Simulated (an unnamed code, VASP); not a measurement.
# What r²SCAN cost for CrRu2Si

The system is a crystal of composition CrRu2Si. A relaxation of cell and atoms at the r²SCAN level (4 atoms, 14×14×14 k mesh) needed 4.5 min in the unnamed code, on 1 thread of an Arm Neoverse V1.

Starting cell: 4 atoms, space group Fm-3m, edges of 4.185 Å, angles of 60°, 12.95 Å³ per atom. Relaxation of cell and atoms, computed with the unnamed code. Further output: populations. Settings: plane waves to 500 eV with PAW; a 14×14×14 k mesh; spin-polarised. r²SCAN took 4.5 min on 1 thread of an Arm Neoverse V1. Result: relaxed volume 12.71 Å³/atom, no gap, net moment 2.01 μB.

The cell is the same as at the start above. Single point with populations and fields on a grid, run with VASP 6.6.1. Settings: plane waves to 500 eV with PAW (Cr_pv, Ru_pv, Si); a 6×6×6 k mesh; spin-polarised; PBE, with 1 MPI rank on an Intel Xeon 6975P-C (Granite Rapids). Result: no gap, pressure −0.3 GPa, net moment 2.03 μB.

The r²SCAN run was launched with `dft run input.yaml --threads 1 --pin off --max-ram 2560MiB --backend cpu --events-out ev --progress --plain --runs-dir out`.

Times are wall-clock times, each measured once on a shared host, where other jobs can slow it. The times of the unnamed code are those of a development build of December 2026. With spin, its times can include a search for a lower state. Some runs may not have reached the lowest state. The results hold for the settings shown, and need not be converged.
